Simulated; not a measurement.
# How long does HSE06 take for GaSi127H?

The system is a supercell of composition GaSi127H. A run at the HSE06 level (129 atoms, 1×1×1 shifted k mesh) needed 99 s, on one NVIDIA GB300 GPU and 8 threads of an Arm Neoverse V2. Every run below took under five minutes.

Cell: 129 atoms, edges of 15.366 Å, angles of 60°, 19.89 Å³ per atom. Single points with forces, populations and analysis of states, computed with an electronic-structure code. Settings: a 1×1×1 shifted k mesh; no spin polarisation; symmetry off.
- LDA (plane waves to 420 eV with PAW): 7.7 s on one NVIDIA H100 GPU and 4 threads of an AMD EPYC 7R13 (Zen 3); gap 0.64 eV, largest force 0.076 eV/Å
- PBE (plane waves to 420 eV with PAW): 8.0 s on one NVIDIA H100 GPU and 4 threads of an AMD EPYC 7R13 (Zen 3); gap 0.75 eV, largest force 0.127 eV/Å
- r²SCAN (plane waves to 500 eV with PAW): 17 s on one NVIDIA H100 GPU and 4 threads of an AMD EPYC 7R13 (Zen 3); gap 0.95 eV, largest force 0.256 eV/Å
- HSE06 (plane waves to 420 eV with PAW): 99 s on one NVIDIA GB300 GPU and 8 threads of an Arm Neoverse V2; gap 1.37 eV, largest force 0.303 eV/Å
- PBE0 (plane waves to 420 eV with PAW): 1.7 min on one NVIDIA H100 GPU and 4 threads of an AMD EPYC 7R13 (Zen 3); gap 2.05 eV, largest force 0.318 eV/Å

No ratio to PBE is drawn for r²SCAN, HSE06 or PBE0, because of different hardware or settings or a GPU on a shared host. The gap is 0.62 eV wider with HSE06 than with PBE.

The PBE0 run was launched with `dft run in.yaml --threads 4 --pin off --max-ram 42750MiB --runs-dir r --events-out ev --progress --plain --backend cuda --devices 0, --max-vram 37GiB`.

Each time is the wall time of a single run on a shared host, where other jobs can slow it. Other jobs may have used the GPU too. The times of the program are those of a development build of December 2026. Gaps lie between the cell's highest filled and lowest empty level on the k mesh. The results hold for the settings shown, and need not be converged.
